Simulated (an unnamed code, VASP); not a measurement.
# BaFeO4: results and run times by method

The system is a periodic cell of composition BaFeO4. A run at the r²SCAN+U level (24 atoms, 3×4×3 k mesh) needed 16 s in the unnamed code, on 6 threads of an Intel Xeon Platinum 8488C (Sapphire Rapids).

Cell: 24 atoms, space group Pnma, edges of 9.103, 5.446 and 7.301 Å, angles of 90°, 15.08 Å³ per atom. Single points with forces and stress, run with the unnamed code.

| Method | Basis | k mesh | Gap (eV) | Pressure (GPa) | Largest force (eV/Å) | Wall time | Hardware | Notes |
| --- | --- | --- | --- | --- | --- | --- | --- | --- |
| PBE | PAW, 420 eV | 2×4×4 | 1.00 | 29.3 | 10.814 | 89 s | 4 threads, Arm Neoverse V2 | spin-polarised; also populations |
| r²SCAN+U | PAW (an earlier set), 500 eV | 3×4×3 | none | 24.5 | 10.099 | 16 s | 6 threads, Intel Xeon Platinum 8488C (Sapphire Rapids) | U = 3.1 eV on Fe; no spin polarisation |

No ratio is drawn from the two times, since the runs differ in hardware and settings. The forces show that the atoms are well away from equilibrium.

The cell is the same as above. Single points with forces and stress, run with VASP 6.6.1. Settings: plane waves to 660 eV with PAW (Ba_sv, Fe, O); a 3×4×3 k mesh.

| Method | Gap (eV) | Pressure (GPa) | Largest force (eV/Å) | Net moment (μB) | Notes |
| --- | --- | --- | --- | --- | --- |
| r²SCAN | none | 29.2 | 11.497 | – | no spin polarisation |
| r²SCAN+U | 2.37 | 25.1 | 10.027 | 8.00 | U = 3.1 eV on Fe; spin-polarised; also populations |

The forces show that the atoms are well away from equilibrium.

The r²SCAN+U (unnamed code) run was launched with `dft run input.yaml --threads 6 --pin off --max-ram 14336MiB --backend cpu --events-out ev --progress --plain --runs-dir out`.

Each time is the wall time of a single run on a shared host, where other jobs can slow it. The times of the unnamed code are those of a development build of December 2026. With spin, its times can include a search for a lower state. Gaps are read on the k mesh, which can miss the band edges. The results hold for the settings shown, and need not be converged.
